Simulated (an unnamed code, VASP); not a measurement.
# The cost of calculations on NaReO3

The system is a crystal of composition NaReO3. A run at the r²SCAN level (5 atoms, 10×10×10 k mesh) took 67 s in the unnamed code, on 1 thread of an Arm Neoverse V1.

Cell: 5 atoms, space group Pm-3m, edges of 3.862 Å, angles of 90°, 11.52 Å³ per atom. Single point with fields on a grid, computed with VASP 6.6.1. Settings: plane waves to 520 eV with PAW (Na_pv, O, Re); a 6×6×6 k mesh; no spin polarisation; PBEsol. Result: no gap, pressure −0.6 GPa.

Another cell: 5 atoms, space group Pm-3m, edges of 3.944 Å, angles of 90°, 12.27 Å³ per atom. Single point with forces, stress and populations, run with the unnamed code. Settings: plane waves to 500 eV with PAW; a 10×10×10 k mesh; spin-polarised. r²SCAN took 67 s on 1 thread of an Arm Neoverse V1. Result: no gap, pressure −15.4 GPa, net moment 0.22 μB.

The r²SCAN run was launched with `dft run input.yaml --threads 1 --pin off --max-ram 2560MiB --backend cpu --events-out ev --progress --plain --runs-dir out`.

Times are wall-clock times, each measured once on a shared host, where other jobs can slow it. The unnamed code was a development build of December 2026, and later builds may differ in speed. With spin, its times can include a search for a lower state. Some runs may not have reached the lowest state. The results hold for the settings shown, and need not be converged.
